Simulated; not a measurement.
# SnSi2NH: results and run times by method

SnSi2NH (SMILES [Si][N]1[Si][SnH]1) has 5 atoms, and is taken here as neutral and with spin multiplicity 3, which need not be its ground state. A run at the r²SCAN-D4/def2-SVP level (81 basis functions) took 1.7 s, on 2 threads of an Intel Xeon 6975P-C (Granite Rapids). Every run below took under ten seconds.

Neighbour distances: Sn–Si 2.60 Å, Sn–N 2.41 Å, Si–N 1.64 to 1.71 Å, Sn–H 1.91 Å. Single points, run with an electronic-structure code. Settings: unrestricted. Hardware for each run: 2 threads of an Intel Xeon 6975P-C (Granite Rapids).
- r²SCAN-D4 (def2-SVP, 81 functions; no search from other starts; core potential): 1.7 s; energy −848.34327 hartree
- HF (STO-3G, 51 functions): 3.3 s; energy −6588.70481 hartree

No ratio is drawn from the two times, since the runs differ in settings. ⟨S²⟩ of the unrestricted determinant reaches 2.40, against 2.00 for a pure spin state.

The r²SCAN-D4/def2-SVP run was launched with `dft run input.yaml --threads 2 --pin off --max-ram 4350MiB --events-out events.jsonl --progress --plain --runs-dir runs`.

Each time is the wall time of a single run on a host shared with other jobs, which makes it rough. The program was a development build of December 2026, and later builds may differ in speed. Unless noted, its times include a search for a lower state from other starts. Results belong to these settings; their convergence is not shown here.
